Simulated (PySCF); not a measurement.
C10H11FO2: results and run times by method

C10H11FO2 (SMILES Cc1ccccc1C(C)(F)C(=O)O) has 24 atoms, and is taken here as neutral and with spin multiplicity 1. An NMR calculation at the B3LYP/pcSseg-1 level (276 basis functions) took 3.3 min in PySCF, on 1 thread of an Intel Xeon Platinum 8375C (Ice Lake). Every run below took under five minutes.

Neighbour distances include: C–F 1.38 Å, C–O 1.20 to 1.33 Å, C–C 1.38 to 1.53 Å, O–H 0.97 Å. NMR calculations, computed with PySCF 2.14.0 (with in-house routines). Settings: pcSseg-1 (276 functions); density fitting. Each run used 1 thread of an Intel Xeon Platinum 8375C (Ice Lake).

Method  Mean C shielding (ppm)  Mean H shielding (ppm)  HOMO–LUMO gap (eV)  Wall time
PBE     67.9                    26.99                   4.40                4.1 min
B3LYP   65.2                    27.17                   5.93                3.3 min
PBE0    71.2                    26.99                   6.34                3.7 min

No ratio to PBE is drawn for B3LYP or PBE0, because of possibly different loads on the hosts. A busy host probably lengthened the runs of PBE, B3LYP and PBE0.

Times are wall-clock times, each measured once on a shared host, where other jobs can slow it. Results belong to these settings; their convergence is not shown here.
